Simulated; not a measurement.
# Timings for C4H7K: HF and r²SCAN

C4H7K has 12 atoms, and is taken here as neutral and with spin multiplicity 1. A run at the r²SCAN-D4/def2-SVP level (115 basis functions) needed 2.9 s, on 2 threads of an Arm Neoverse V2.

Neighbour distances: K–C 2.61 Å, C–C 1.32 to 1.51 Å, C–H 1.09 to 1.10 Å. Single points, computed with an electronic-structure code. Hardware for each run: 2 threads of an Arm Neoverse V2.

| Method | Basis | Energy (hartree) | Wall time | Notes |
| --- | --- | --- | --- | --- |
| r²SCAN-D4 | def2-SVP (115 functions) | −756.17010 | 2.9 s | no search from other starts |
| HF | STO-3G (40 functions) | −746.69731 | 0.18 s |  |

No cost ratio is given, since the runs differ in settings.

The r²SCAN-D4/def2-SVP run was launched with `dft run input.yaml --threads 2 --pin off --max-ram 4350MiB --events-out events.jsonl --progress --plain --runs-dir runs`.

Times are wall-clock times, each measured once on a shared host, where other jobs can slow it. The times of the program are those of a development build of December 2026. Unless noted, its times include a search for a lower state from other starts. Results belong to these settings; their convergence is not shown here.
